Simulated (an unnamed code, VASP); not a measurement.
# The cost of calculations on HfC

The system is a crystal of composition HfC. A run at the HSE06 level (2 atoms, 8×8×8 k mesh) finished in 1.7 min in the unnamed code, on 2 threads of an Arm Neoverse N1.

Cell: 2 atoms, space group F-43m, edges of 3.567 Å, angles of 60°, 16.04 Å³ per atom. Single points with forces and stress, run with the unnamed code. Settings: no spin polarisation. Hardware for each run: 2 threads of an Arm Neoverse N1.
- PBE (plane waves to 420 eV with PAW; 12×12×12 mesh): 3.2 s; gap 0.29 eV, pressure 0.0 GPa
- r²SCAN (plane waves to 500 eV with PAW; 12×12×12 mesh; also populations and fields on a grid): 12 s; gap 0.58 eV, pressure −1.7 GPa
- HSE06 (plane waves to 420 eV with PAW; 8×8×8 mesh; also populations and fields on a grid): 1.7 min; gap 0.99 eV, pressure −1.1 GPa

No ratio to PBE is drawn for r²SCAN or HSE06, since the runs differ in settings.

The cell is the same as above. Single points, computed with VASP 6.6.1. Settings: plane waves to 520 eV with PAW (C, Hf_pv); no spin polarisation.
- PBEsol (12×12×12 mesh; also fields on a grid): gap 0.22 eV, pressure −4.7 GPa
- r²SCAN (12×12×12 mesh; also fields on a grid): gap 0.60 eV, pressure −2.3 GPa
- HSE06 (8×8×8 mesh): gap 0.99 eV, pressure −2.8 GPa

The gap is 0.38 eV wider with r²SCAN than with PBEsol.

The HSE06 (unnamed code) run was launched with `dft run input.yaml --threads 2 --pin off --max-ram 2662MiB --backend cpu --events-out ev --progress --plain --runs-dir out`.

Each time is the wall time of a single run on a host shared with other jobs, which makes it rough. The unnamed code was a development build of December 2026, and later builds may differ in speed. Gaps are read on the k mesh, which can miss the band edges. The results hold for the settings shown, and need not be converged.
